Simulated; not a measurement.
# The cost of calculations on Na2Si30C32

The system is a supercell of composition Na2Si30C32. A run at the HSE06 level (64 atoms, 1×1×1 shifted k mesh) needed 29 s, on one NVIDIA GB300 GPU and 8 threads of an Arm Neoverse V2. Every run below took under a minute.

Cell: 64 atoms, edges of 8.714 Å, angles of 90°, 10.34 Å³ per atom. Single points with forces, populations and analysis of states, run with an electronic-structure code. Settings: a 1×1×1 shifted k mesh; spin-polarised; symmetry off; total moment held. Hardware for each run: one NVIDIA GB300 GPU and 8 threads of an Arm Neoverse V2.
- r²SCAN (plane waves to 500 eV with PAW): 5.9 s; gap 0.30 eV, largest force 0.537 eV/Å, net moment 2.00 μB
- HSE06 (plane waves to 420 eV with PAW): 29 s; largest force 0.662 eV/Å

No cost ratio is given, since the runs differ in settings. At one k point in this cell, the results of HSE06 may be off. The forces show that the atoms are well away from equilibrium.

The HSE06 run was launched with `dft run in.yaml --threads 8 --pin off --max-ram 118750MiB --runs-dir r --events-out ev --progress --plain --backend cuda --devices 0,`.

Times are wall-clock times, each measured once on a host shared with other jobs, which makes it rough. Other jobs may have used the GPU too. The program was a development build of December 2026, and later builds may differ in speed. With spin, its times can include a search for a lower state. Gaps lie between the cell's highest filled and lowest empty level on the k mesh. The 1×1×1 mesh is coarse, and a denser one would cost more. Some runs may not have reached the lowest state. The results hold for the settings shown, and need not be converged.
